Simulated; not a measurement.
# C4H6BCl: results and run times by method

C4H6BCl (SMILES BC(C=C)=CCl) has 12 atoms, and is taken here as neutral and with spin multiplicity 1. A run at the r²SCAN-D4/def2-SVP level (118 basis functions) needed 4.2 s, on 2 threads of an AMD EPYC (Zen 3).

Neighbour distances include: C–Cl 1.71 Å, C–C 1.33 to 1.46 Å, B–C 1.55 Å, C–H 1.08 Å. Single points, computed with an electronic-structure code. Each run used 2 threads of an AMD EPYC (Zen 3).

| Method | Basis | Energy (hartree) | HOMO–LUMO gap (eV) | Wall time | Notes |
| --- | --- | --- | --- | --- | --- |
| r²SCAN-D4 | def2-SVP (118 functions) | −640.59859 | 3.37 | 4.2 s | no search from other starts |
| HF | STO-3G (40 functions) | −631.96992 | – | 0.64 s |  |

No cost ratio is given, since the runs differ in settings.

The r²SCAN-D4/def2-SVP run was launched with `dft run input.yaml --threads 2 --pin off --max-ram 5220MiB --events-out events.jsonl --progress --plain --runs-dir runs`.

Times are wall-clock times, each measured once on a host shared with other jobs, which makes it rough. The times of the program are those of a development build of December 2026. Unless noted, its times include a search for a lower state from other starts. Results belong to these settings; their convergence is not shown here.
